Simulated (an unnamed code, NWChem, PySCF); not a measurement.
How long does CCSD(T) take for Si2NH6?

Si2NH6 (SMILES [SiH3][N-][SiH3]) has 9 atoms, and is taken here with a charge of −1 and with spin multiplicity 1. A run at the CCSD(T)/def2-TZVPPD level (235 basis functions) took 91 s in the unnamed code, on 2 threads of an Arm Neoverse V2.

Neighbour distances: Si–N 1.64 Å, Si–H 1.51 to 1.52 Å. Single points, run with the unnamed code. Settings: def2-TZVPPD (235 functions). Each run used 2 threads of an Arm Neoverse V2.

Method     Energy (hartree)  Correlation energy (hartree)  HOMO–LUMO gap (eV)  Wall time  Notes
PBE-D4     −637.07442        –                             –                   2.9 s
r²SCAN-D4  −637.36414        –                             –                   6.5 s
B3LYP-D4   −637.51497        –                             –                   4.0 s
PBE0-D4    −637.13755        –                             5.30                4.0 s
ωB97M-V    −637.37050        –                             –                   13 s
CCSD(T)    −636.44692        −0.55028                      –                   91 s       11 frozen orbitals

At the same numerical settings on the same kind of machine, r²SCAN-D4 took about 2.2 times as long as PBE-D4, ωB97M-V about 4.5 times and CCSD(T) about 31 times.

Another geometry was used too. Neighbour distances: Si–N 1.67 Å, Si–H 1.49 to 1.50 Å. NMR calculations with field gradients, computed with PySCF 2.14.0 (with in-house routines). Settings: density fitting.

Method  Basis                    Mean H shielding (ppm)  HOMO–LUMO gap (eV)  Hardware                   Notes
BP86    cc-pVTZ (182 functions)  25.87                   4.66                1 thread, Arm Neoverse V1  also a triplet excitation
PBE0    pcSseg-1 (95 functions)  26.40                   6.81                1 thread, Arm Neoverse V2  also fields on a grid

Neighbour distances: Si–N 1.67 Å, Si–H 1.49 to 1.50 Å. Single points, run with NWChem 7.3.0. Each run used 1 thread of an Intel Xeon Platinum 8259CL (Cascade Lake).

Method  Basis                      Energy (hartree)  Correlation energy (hartree)  HOMO–LUMO gap (eV)  Notes
B3LYP   6-31G* (62 functions)      −637.38593        –                             6.30                also forces
CCSD    6-311+G** (118 functions)  −636.31506        −0.44915                      –                   11 frozen orbitals

The CCSD(T)/def2-TZVPPD run was launched with:
    dft run in.yaml --threads 2 --pin off --events-out ev --progress --plain --max-ram 4352MiB

Times are wall-clock times, each measured once on a shared host, where other jobs can slow it. The unnamed code was a development build of December 2026, and later builds may differ in speed. Unless noted, its times include a search for a lower state from other starts. The results hold for the settings shown, and need not be converged.
